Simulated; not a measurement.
# C4H20HfSi4 at 3 levels of theory: results, times and hardware

C4H20HfSi4 has 29 atoms, and is taken here with a charge of −1 and with spin multiplicity 2. A run at the PBE0-D4/def2-TZVP level (432 basis functions) needed 2.3 min, on 4 threads of an Arm Neoverse V1. Every run below took under five minutes.

Neighbour distances include: Hf–Si 3.51 to 3.52 Å, Hf–C 2.21 Å, Si–C 1.87 Å, Si–H 1.50 Å. Single points, run with an electronic-structure code. Settings: def2-TZVP (432 functions); unrestricted; no search from other starts; core potential. Each run used 4 threads of an Arm Neoverse V1.
- PBE-D4 (started from an earlier run): 80 s; energy −1369.73688 hartree
- HF (started from an earlier run): 75 s; energy −1366.39778 hartree
- PBE0-D4: 2.3 min; energy −1369.85929 hartree

No ratio to PBE-D4 is drawn for PBE0-D4, since the runs differ in settings. The highest filled level lies above zero in at least one run, where the extra charge is then held only by the finite basis.

The PBE0-D4 run was launched with `dft run in.yaml --threads 4 --pin off --events-out ev --progress --plain --max-ram 6963MiB`.

Times are wall-clock times, each measured once on a host shared with other jobs, which makes it rough. The times of the program are those of a development build of December 2026. The results hold for the settings shown, and need not be converged.
